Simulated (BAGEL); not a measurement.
# What HF and B3LYP cost for SiHSeCl2

SiHSeCl2 has 5 atoms, and is taken here with a charge of +1 and with spin multiplicity 1. A run at the B3LYP/def2-SVP level (91 basis functions) needed 14 s in BAGEL, on 1 thread of an AMD EPYC 7B13 (Zen 3). Every run below took under a minute.

Neighbour distances: Si–Se 2.27 Å, Si–Cl 2.05 to 2.06 Å, Se–H 1.47 Å. Single points, run with BAGEL 1.2.2. Settings: def2-SVP (91 functions); density fitting with qzvpp-jkfit. Each run used 1 thread of an AMD EPYC 7B13 (Zen 3).
- HF: 4.2 s; energy −3607.46011 hartree, HOMO–LUMO gap 8.47 eV
- B3LYP: 14 s; energy −3611.22532 hartree, HOMO–LUMO gap 2.63 eV
- PBE0: 14 s; energy −3610.44040 hartree, HOMO–LUMO gap 3.02 eV

On like hardware and at like settings, PBE0 took about 3.2 times as long as HF.

The B3LYP run was launched with `BAGEL_NUM_THREADS=1 BAGEL input.json > input.out`.

Each time is the wall time of a single run on a host shared with other jobs, which makes it rough. The results hold for the settings shown, and need not be converged.
